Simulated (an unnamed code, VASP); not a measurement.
How long does r²SCAN take for PbGe2P4?

The system is a crystal of composition PbGe2P4. A relaxation of cell and atoms at the r²SCAN+rVV10 level (7 atoms, 6×6×6 k mesh) finished in 63 s in the unnamed code, on 4 threads of an Arm Neoverse V2.

Starting cell: 7 atoms, space group I4/mmm, edges of 5.570 Å, angles of 104.8°, 104.8° and 119.2°, 18.58 Å³ per atom. Relaxation of cell and atoms, run with the unnamed code. Further output: fields on a grid. Settings: plane waves to 500 eV with PAW; a 6×6×6 k mesh; no spin polarisation. r²SCAN+rVV10 took 63 s on 4 threads of an Arm Neoverse V2. Result: relaxed volume 19.51 Å³/atom, no gap.

The cell is the same as at the start above. Single point with forces and stress, run with VASP 6.6.1. Settings: plane waves to 500 eV with PAW (Ge_d, P, Pb_d); a 4×4×4 k mesh; no spin polarisation; PBEsol. Result: no gap, pressure 0.0 GPa, largest force 0.010 eV/Å.

The r²SCAN+rVV10 run was launched with:
    dft run input.yaml --threads 4 --pin off --max-ram 4608MiB --backend cpu --events-out ev --progress --plain --runs-dir out

Times are wall-clock times, each measured once on a host shared with other jobs, which makes it rough. The times of the unnamed code are those of a development build of December 2026. The results hold for the settings shown, and need not be converged.
